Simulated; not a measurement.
# Timings for CaZrN2: PBE and r²SCAN

The system is a crystal of composition CaZrN2. A run at the r²SCAN level (8 atoms, 12×12×4 k mesh) needed 19 s, on 1 thread of an Intel Xeon 6975P-C (Granite Rapids).

Cell: 8 atoms, space group P6_3/mmc, edges of 3.307, 3.307 and 11.316 Å, angles of 90°, 90° and 120°, 13.39 Å³ per atom. Single points with forces and stress, run with an electronic-structure code. Settings: no spin polarisation. Hardware for each run: 1 thread of an Intel Xeon 6975P-C (Granite Rapids).
- PBE (plane waves to 420 eV with PAW; 6×6×2 mesh): 2.5 s; gap 0.68 eV, pressure 0.0 GPa, largest force 0.009 eV/Å
- r²SCAN (plane waves to 500 eV with PAW; 12×12×4 mesh): 19 s; gap 1.01 eV, pressure −1.6 GPa, largest force 0.068 eV/Å

No cost ratio is given, since the runs differ in settings.

Starting cell: 8 atoms, space group P6_3/mmc, edges of 3.274, 3.274 and 11.194 Å, angles of 90°, 90° and 120°, 12.99 Å³ per atom. Relaxation of cell and atoms, run with an electronic-structure code. Settings: plane waves to 500 eV with PAW; a 12×12×2 k mesh; no spin polarisation. r²SCAN+rVV10 took 62 s on 4 threads of an Arm Neoverse N1. Result: relaxed volume 13.19 Å³/atom, gap 0.98 eV.

The r²SCAN run was launched with `dft run input.yaml --threads 1 --pin off --max-ram 2560MiB --backend cpu --events-out ev --progress --plain --runs-dir out`.

Times are wall-clock times, each measured once on a host shared with other jobs, which makes it rough. The program was a development build of December 2026, and later builds may differ in speed. Gaps are read on the k mesh, which can miss the band edges. Results belong to these settings; their convergence is not shown here.
